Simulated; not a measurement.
GeSiPH at 13 levels of theory: results, times and hardware

GeSiPH has 4 atoms, and is taken here as neutral and with spin multiplicity 5, which need not be its ground state. A run at the CCSDT(Q)/cc-pVDZ level (68 basis functions) finished in 9.1 min, on 1 thread of an Intel Xeon at 2.5 GHz. Every run below took under ten minutes.

Neighbour distances: Ge–Si 2.29 Å, Si–P 2.08 Å, P–H 1.44 Å. Single points, run with an electronic-structure code. Hardware for each run: 1 thread of an Intel Xeon at 2.5 GHz.

Method         Basis                   Energy (hartree)  Correlation energy (hartree)  Dipole (D)  Wall time  Notes
BLYP           cc-pVDZ (68 functions)  −2708.29101       –                             –           42 s       unrestricted
PBE            cc-pVDZ (68 functions)  −2707.62114       –                             –           25 s       unrestricted
r²SCAN         cc-pVDZ (68 functions)  −2708.17569       –                             2.11        45 s       unrestricted; also forces
HF             cc-pVDZ (68 functions)  −2705.44795       –                             –           88 s       unrestricted
B3LYP          cc-pVDZ (68 functions)  −2708.31435       –                             –           25 s       unrestricted
PBE0           cc-pVDZ (68 functions)  −2707.72938       –                             1.98        27 s       unrestricted; also forces
ωB97X-V        cc-pVDZ (68 functions)  −2707.92001       –                             –           73 s       unrestricted
B2PLYP         cc-pVDZ (68 functions)  −2707.55407       –                             –           20 s       24 frozen orbitals; unrestricted
MP2            cc-pVDZ (68 functions)  −2705.67952       −0.23157                      –           42 s       19 frozen orbitals; unrestricted
RPA@PBE        cc-pVDZ (68 functions)  −2705.84540       −0.43330                      –           43 s       24 frozen orbitals; unrestricted
MRCISD+Q(6,7)  STO-3G (37 functions)   −2674.72092       –                             –           13 s       restricted open-shell
BCCD(T)        cc-pVDZ (68 functions)  −2705.71979       −0.28414                      –           2.6 min    24 frozen orbitals; restricted open-shell
CCSDT(Q)       cc-pVDZ (68 functions)  −2705.72287       −0.27492                      –           9.1 min    24 frozen orbitals; unrestricted

No ratio to PBE/cc-pVDZ is drawn for the higher levels, because of different settings or searches for a lower state. A busy host probably lengthened the run of HF/cc-pVDZ.

The CCSDT(Q)/cc-pVDZ run was launched with:
    dft run in.yaml --threads 1 --pin off --events-out ev --progress --plain --max-ram 2393MiB

Each time is the wall time of a single run on a shared host, where other jobs can slow it. The program was a development build of December 2026, and later builds may differ in speed. Unless noted, its times include a search for a lower state from other starts. Results belong to these settings; their convergence is not shown here.
